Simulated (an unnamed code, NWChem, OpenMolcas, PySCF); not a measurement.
How long does CCSD(T) take for CH2NOSi?

CH2NOSi has 6 atoms, and is taken here with a charge of −1 and with spin multiplicity 1. A run at the CCSD(T)/def2-TZVP level (142 basis functions) finished in 33 s in the unnamed code, on 1 thread of an Arm Neoverse V2.

Neighbour distances: Si–N 1.71 Å, C–O 1.16 Å, C–N 1.19 Å, Si–H 1.49 Å. Single points, run with OpenMolcas 26.06. Settings: 6-311+G** (108 functions). Hardware for each run: 1 thread of an Intel Xeon Platinum 8375C (Ice Lake).

Method   Energy (hartree)  Correlation energy (hartree)  HOMO–LUMO gap (eV)  Notes
PBE      −458.52988        –                             1.79
SVWN5    −456.39565        –                             1.89
M06-L    −458.84034        –                             2.07
r²SCAN   −458.74632        –                             2.37
HF       −457.33598        –                             6.06
B3LYP    −458.88724        –                             2.70
M06-2X   −458.77248        –                             3.85
PBE0     −458.54795        –                             3.06
B2PLYP   −458.58752        –                             –                   8 frozen orbitals
MP2      −457.93354        −0.59756                      –                   8 frozen orbitals
CCSD(T)  −457.97540        −0.63943                      –                   8 frozen orbitals; Cholesky decomposition

The highest filled level lies above zero in at least one run, where the extra charge is then held only by the finite basis.

The geometry is the same as above. Single points, run with PySCF 2.14.0. Settings: 6-311+G** (108 functions). Each run used 1 thread of an Arm Neoverse V1.

Method   Energy (hartree)  Correlation energy (hartree)  HOMO–LUMO gap (eV)  Notes
PBE      −458.52988        –                             1.79
r²SCAN   −458.74631        –                             2.37
B3LYP    −458.88724        –                             2.70
CCSD(T)  −457.97540        −0.63943                      –                   8 frozen orbitals

The highest filled level lies above zero in at least one run, where the extra charge is then held only by the finite basis.

The geometry is the same as above. Single points, run with NWChem 7.3.0. Settings: 6-311+G** (108 functions). Each one ran with 1 thread of an AMD EPYC 9R45 (Zen 5).

Method   Energy (hartree)  Correlation energy (hartree)  HOMO–LUMO gap (eV)  Notes
PBE      −458.52988        –                             1.79
HF       −457.33598        –                             6.06
B3LYP    −458.88724        –                             2.70
MP2      −457.93354        −0.59756                      –                   8 frozen orbitals
CCSD(T)  −457.97540        −0.63943                      –                   8 frozen orbitals

The highest filled level lies above zero in at least one run, where the extra charge is then held only by the finite basis. MP2 gives 93 % of the correlation energy of CCSD(T).

Another geometry was used too. Neighbour distances: Si–N 1.86 Å, C–O 1.20 Å, C–N 1.19 Å, Si–H 1.55 Å. Single points, run with the unnamed code. Settings: def2-TZVP (142 functions). Hardware for each run: 1 thread of an Arm Neoverse V2.

Method   Energy (hartree)  Correlation energy (hartree)  Wall time  Notes
PBE      −458.57274        –                             2.0 s
r²SCAN   −458.78989        –                             5.1 s
HF       −457.38348        –                             1.4 s
ωB97M-V  −458.83342        –                             11 s
MP2      −458.07886        −0.69537                      2.3 s      8 frozen orbitals
CCSD(T)  −458.12871        −0.74521                      33 s       8 frozen orbitals

At the same numerical settings on the same kind of machine, r²SCAN took about 2.5 times as long as PBE, ωB97M-V about 5.4 times and MP2 about 1.1 times. No ratio to PBE is drawn for CCSD(T), since the runs differ in settings. MP2 gives 93 % of the correlation energy of CCSD(T).

The CCSD(T)/def2-TZVP run was launched with:
    dft run in.yaml --threads 1 --pin off --max-ram 3480MiB --events-out events.jsonl --progress --plain --runs-dir runs

Times are wall-clock times, each measured once on a shared host, where other jobs can slow it. The times of the unnamed code are those of a development build of December 2026. Unless noted, its times include a search for a lower state from other starts. The results hold for the settings shown, and need not be converged.
